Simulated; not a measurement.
# Timings for Nb3Si3: PBE, PBE0 and more

Nb3Si3 has 6 atoms, and is taken here with a charge of +1 and with spin multiplicity 1. A run at the PBE0-D4/def2-TZVP level (231 basis functions) needed 8.5 s, on 4 threads of an Arm Neoverse V2. Every run below took under a minute.

Neighbour distances: Nb–Nb 2.45 to 2.50 Å, Nb–Si 2.51 to 2.77 Å, Si–Si 2.38 Å. Single points, run with an electronic-structure code. Settings: def2-TZVP (231 functions); no search from other starts; core potential. Each one ran with 4 threads of an Arm Neoverse V2.
- PBE-D4 (started from an earlier run): 4.2 s; energy −1038.86151 hartree, HOMO–LUMO gap 0.22 eV
- r²SCAN-D4 (started from an earlier run): 13 s; energy −1039.18347 hartree, HOMO–LUMO gap 0.27 eV
- PBE0-D4: 8.5 s; energy −1038.76610 hartree, HOMO–LUMO gap 1.57 eV

No ratio to PBE-D4 is drawn for r²SCAN-D4 or PBE0-D4, because of different settings or a start from an earlier run.

The PBE0-D4 run was launched with `dft run in.yaml --threads 4 --pin off --events-out ev --progress --plain --max-ram 4787MiB`.

Each time is the wall time of a single run on a host shared with other jobs, which makes it rough. The program was a development build of December 2026, and later builds may differ in speed. The results hold for the settings shown, and need not be converged.
